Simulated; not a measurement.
# How long does CCSD(T) take for CH2AlClSi?

CH2AlClSi has 6 atoms, and is taken here as neutral and with spin multiplicity 1. A run at the CCSD(T)/def2-TZVPP level (185 basis functions) finished in 37 s, on 2 threads of an Arm Neoverse V2. Every run below took under a minute.

Neighbour distances include: Al–Cl 2.10 Å, Si–C 1.64 Å, Al–C 1.89 Å, Si–H 1.48 Å. Single points, computed with an electronic-structure code. Settings: def2-TZVPP (185 functions). Hardware for each run: 2 threads of an Arm Neoverse V2.
- PBE-D4: 2.0 s; energy −1030.89749 hartree
- r²SCAN-D4: 4.0 s; energy −1031.30986 hartree
- B3LYP-D4: 2.5 s; energy −1031.48422 hartree
- PBE0-D4: 2.7 s; energy −1030.97760 hartree, HOMO–LUMO gap 4.10 eV
- ωB97M-V: 10 s; energy −1031.33818 hartree
- CCSD(T) (16 frozen orbitals): 37 s; energy −1029.96364 hartree, correlation energy −0.60378 hartree

At the same numerical settings on the same kind of machine, r²SCAN-D4 took about 2.0 times as long as PBE-D4, ωB97M-V about 5.0 times and CCSD(T) about 18 times.

The CCSD(T) run was launched with `dft run in.yaml --threads 2 --pin off --events-out ev --progress --plain --max-ram 4352MiB`.

Times are wall-clock times, each measured once on a shared host, where other jobs can slow it. The times of the program are those of a development build of December 2026. Unless noted, its times include a search for a lower state from other starts. Results belong to these settings; their convergence is not shown here.
